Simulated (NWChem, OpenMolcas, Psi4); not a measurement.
# What PBE and CCSD(T) cost for C4H6

C4H6 (SMILES C=CC=C) has 10 atoms, and is taken here as neutral and with spin multiplicity 3, which need not be its ground state. A run at the CCSD(T)/6-31G* level (68 basis functions) took 81 s in Psi4, on 1 thread of an Intel Xeon at 2.7 GHz.

Neighbour distances: C–C 1.33 to 1.45 Å, C–H 1.08 to 1.09 Å. Single points, computed with Psi4 1.11. Settings: 6-31G* (68 functions); unrestricted.

| Method | Energy (hartree) | Correlation energy (hartree) | Wall time | Hardware | Notes |
| --- | --- | --- | --- | --- | --- |
| PBE | −155.64132 | – | 26 s | 1 thread, Intel Xeon Platinum 8488C (Sapphire Rapids) | also forces |
| M06-L | −155.83659 | – | 52 s | 1 thread, Intel Xeon Platinum 8488C (Sapphire Rapids) | also forces |
| r²SCAN | −155.76466 | – | 56 s | 1 thread, Intel Xeon Platinum 8488C (Sapphire Rapids) |  |
| HF | −154.81333 | – | 3.6 s | 1 thread, Intel Xeon Platinum 8488C (Sapphire Rapids) | also forces |
| B3LYP | −155.86605 | – | 32 s | 1 thread, Intel Xeon Platinum 8488C (Sapphire Rapids) | also forces |
| HSE06 | −155.68059 | – | 67 s | 1 thread, Intel Xeon Platinum 8488C (Sapphire Rapids) | also forces |
| PBE0 | −155.66643 | – | 35 s | 1 thread, Intel Xeon Platinum 8259CL (Cascade Lake) |  |
| B2PLYP | −155.66284 | – | 29 s | 1 thread, Intel Xeon Platinum 8488C (Sapphire Rapids) | 4 frozen orbitals; density fitting for correlation |
| MP2 | −155.28383 | −0.47050 | 3.6 s | 1 thread, Intel Xeon Platinum 8488C (Sapphire Rapids) | 4 frozen orbitals |
| MP3 | −155.32050 | −0.50717 | 5.4 s | 1 thread, Intel Xeon Platinum 8488C (Sapphire Rapids) | 4 frozen orbitals |
| CCSD(T) | −155.35233 | −0.53901 | 81 s | 1 thread, Intel Xeon at 2.7 GHz | 4 frozen orbitals |

On like hardware and at like settings, M06-L took about 2.0 times as long as PBE. No ratio to PBE is drawn for the other higher levels, because of different hardware or settings or possibly different loads on the hosts. MP2 gives 87 % of the correlation energy of CCSD(T).

The geometry is the same as above. Single points, computed with NWChem 7.3.0. Settings: 6-31G* (68 functions); unrestricted.

| Method | Energy (hartree) | Correlation energy (hartree) | Hardware | Notes |
| --- | --- | --- | --- | --- |
| PBE | −155.64132 | – | 1 thread, AMD EPYC 9R45 (Zen 5) |  |
| r²SCAN | −155.76466 | – | 1 thread, AMD EPYC 9R45 (Zen 5) |  |
| HF | −154.81333 | – | 1 thread, Intel Xeon Platinum 8488C (Sapphire Rapids) |  |
| B3LYP | −155.86605 | – | 1 thread, AMD EPYC 9R45 (Zen 5) |  |
| B2PLYP | −155.66290 | – | 1 thread, Intel Xeon Platinum 8488C (Sapphire Rapids) | 4 frozen orbitals |
| MP2 | −155.28383 | −0.47050 | 1 thread, Intel Xeon Platinum 8488C (Sapphire Rapids) | 4 frozen orbitals |
| MP3 | −155.32050 | −0.50717 | 1 thread, Intel Xeon Platinum 8488C (Sapphire Rapids) | 4 frozen orbitals |
| CCSD(T) | −155.35233 | −0.53901 | 1 thread, Intel Xeon Platinum 8488C (Sapphire Rapids) | 4 frozen orbitals |

MP2 gives 87 % of the correlation energy of CCSD(T).

The geometry is the same as above. Single points, run with OpenMolcas 26.06. Settings: 6-31G* (68 functions). Each run used 1 thread of an Arm Neoverse V2.

| Method | Energy (hartree) | Notes |
| --- | --- | --- |
| PBE | −155.64132 | unrestricted |
| r²SCAN | −155.76465 | unrestricted |
| HF | −154.81333 | unrestricted |
| B3LYP | −155.86605 | unrestricted |
| CCSD(T) | −155.35229 | 4 frozen orbitals; restricted open-shell |

The CCSD(T) (Psi4) run was launched with `psi4 --qcschema c4h6.json -n 1 --memory 1600MB`.

Each time is the wall time of a single run on a host shared with other jobs, which makes it rough. Results belong to these settings; their convergence is not shown here.
